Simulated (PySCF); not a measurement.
# Timings for TlN2H4: BLYP, r²SCAN and more

TlN2H4 has 7 atoms, and is taken here with a charge of −1 and with spin multiplicity 1. A run at the r²SCAN level (74 basis functions) needed 4.1 s in PySCF, on 2 threads of an Intel Xeon 6975P-C (Granite Rapids), building on an earlier run.

Neighbour distances: Tl–N 2.52 Å, N–H 1.03 Å. Single points with forces, run with PySCF 2.14.0. Settings: Tl def2-SVP with ECP60, N def2-SVP, H def2-SVP (74 functions); density fitting; started from an earlier run. Each run used 2 threads of an Intel Xeon 6975P-C (Granite Rapids).

| Method | Energy (hartree) | HOMO–LUMO gap (eV) | Wall time |
| --- | --- | --- | --- |
| BLYP | −284.23604 | 2.07 | 3.0 s |
| revPBE | −284.34614 | 2.13 | 2.7 s |
| TPSS | −284.25859 | 2.22 | 4.1 s |
| r²SCAN | −284.30041 | 2.36 | 4.1 s |

No ratio to BLYP is drawn for TPSS or r²SCAN, because of a start from an earlier run. The highest filled level lies above zero in at least one run, where the extra charge is then held only by the finite basis.

The r²SCAN run was launched with `OMP_NUM_THREADS=2 python run.py`.

Times are wall-clock times, each measured once on a shared host, where other jobs can slow it. The results hold for the settings shown, and need not be converged.
